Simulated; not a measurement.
# The cost of calculations on LiSiHO3

LiSiHO3 has 6 atoms, and is taken here as neutral and with spin multiplicity 1. A run at the CCSD(T)/def2-TZVP level (150 basis functions) needed 84 s, on 1 thread of an Intel Xeon at 2.5 GHz (Skylake/Cascade Lake). Every run below took under five minutes.

Neighbour distances: Si–O 1.53 to 1.73 Å, Li–Si 2.45 Å, Li–O 1.79 to 1.91 Å, O–H 0.97 Å. Single points, run with an electronic-structure code. Each one ran with 1 thread of an Intel Xeon at 2.5 GHz (Skylake/Cascade Lake).
- PBE0 (def2-TZVPD, 189 functions; also forces): 16 s; energy −523.20076 hartree, HOMO–LUMO gap 6.32 eV, dipole 8.27 D
- CCSD(T) (def2-TZVP, 150 functions; 8 frozen orbitals): 84 s; energy −522.73885 hartree, correlation energy −0.89848 hartree

No cost ratio is given, since the runs differ in settings.

Another geometry was used too. Neighbour distances: Si–O 1.51 to 1.70 Å, Li–Si 2.48 Å, Li–O 1.72 to 2.05 Å, O–H 0.96 Å. Single point, run with an electronic-structure code. Settings: def2-SVP (74 functions); no search from other starts. r²SCAN-D4 took 4.2 s on 1 thread of an Intel Xeon at 2.5 GHz (Skylake/Cascade Lake). Result: energy −523.03566 hartree.

The CCSD(T)/def2-TZVP run was launched with `dft run input.yaml --threads 1 --pin off --max-ram 2610MiB --events-out events.jsonl --progress --plain --runs-dir runs`.

Each time is the wall time of a single run on a host shared with other jobs, which makes it rough. The times of the program are those of a development build of December 2026. Unless noted, its times include a search for a lower state from other starts. Results belong to these settings; their convergence is not shown here.
